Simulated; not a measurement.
The cost of calculations on Hf4Si3

Hf4Si3 has 7 atoms, and is taken here as neutral and with spin multiplicity 1. A run at the CCSD(T)/def2-SVP level (182 basis functions) took 4.9 min, on 4 threads of an Arm Neoverse V1, building on an earlier run.

Neighbour distances: Hf–Hf 2.70 to 2.83 Å, Hf–Si 2.62 to 2.71 Å, Si–Si 2.37 to 2.43 Å. Single points, run with an electronic-structure code. Settings: no search from other starts; core potential; started from an earlier run. Each run used 4 threads of an Arm Neoverse V1.

Method     Basis                      Energy (hartree)  Correlation energy (hartree)  HOMO–LUMO gap (eV)  Dipole (D)  Wall time  Notes
BLYP-D4    def2-TZVP (271 functions)  −1060.35086       –                             0.21                –           9.5 s
PBE-D4     def2-TZVP (271 functions)  −1060.13631       –                             0.20                1.95        10 s       also forces
r²SCAN-D4  def2-TZVP (271 functions)  −1060.43522       –                             0.32                –           25 s
BHLYP-D4   def2-TZVP (271 functions)  −1059.92661       –                             2.42                –           18 s
PBE0-D4    def2-TZVP (271 functions)  −1060.02714       –                             1.36                –           26 s
CCSD(T)    def2-SVP (182 functions)   −1057.39719       −1.38997                      –                   –           4.9 min    15 frozen orbitals

No ratio to PBE-D4/def2-TZVP is drawn for the higher levels, since the runs differ in settings. The T1 diagnostic reaches 0.054, so coupled cluster is less dependable here than usual.

The CCSD(T)/def2-SVP run was launched with:
    dft run in.yaml --threads 4 --pin off --events-out ev --progress --plain --max-ram 4787MiB

Times are wall-clock times, each measured once on a host shared with other jobs, which makes it rough. The times of the program are those of a development build of December 2026. Results belong to these settings; their convergence is not shown here.
